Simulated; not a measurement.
# Timings for C2H4Al: PBE, CCSD(T) and more

C2H4Al has 7 atoms, and is taken here with a charge of +1 and with spin multiplicity 1. A run at the CCSD(T)/def2-TZVPP level (160 basis functions) needed 14 s, on 2 threads of an Arm Neoverse V1. Every run below took under a minute.

Neighbour distances: Al–C 2.29 Å, C–C 1.21 Å, Al–H 1.56 Å, C–H 1.07 Å. Single points, computed with an electronic-structure code. Settings: def2-TZVPP (160 functions). Each one ran with 2 threads of an Arm Neoverse V1.

| Method | Energy (hartree) | Correlation energy (hartree) | HOMO–LUMO gap (eV) | Wall time | Notes |
| --- | --- | --- | --- | --- | --- |
| PBE-D4 | −320.47152 | – | – | 1.5 s |  |
| r²SCAN-D4 | −320.63829 | – | – | 3.3 s |  |
| B3LYP-D4 | −320.75205 | – | – | 2.0 s |  |
| PBE0-D4 | −320.50190 | – | 7.83 | 2.0 s |  |
| ωB97M-V | −320.66275 | – | – | 6.5 s |  |
| CCSD(T) | −320.10780 | −0.41998 | – | 14 s | 7 frozen orbitals |

At the same numerical settings on the same kind of machine, r²SCAN-D4 took about 2.2 times as long as PBE-D4, ωB97M-V about 4.3 times and CCSD(T) about 9.0 times.

The CCSD(T) run was launched with `dft run in.yaml --threads 2 --pin off --events-out ev --progress --plain --max-ram 4352MiB`.

Times are wall-clock times, each measured once on a host shared with other jobs, which makes it rough. The times of the program are those of a development build of December 2026. Unless noted, its times include a search for a lower state from other starts. The results hold for the settings shown, and need not be converged.
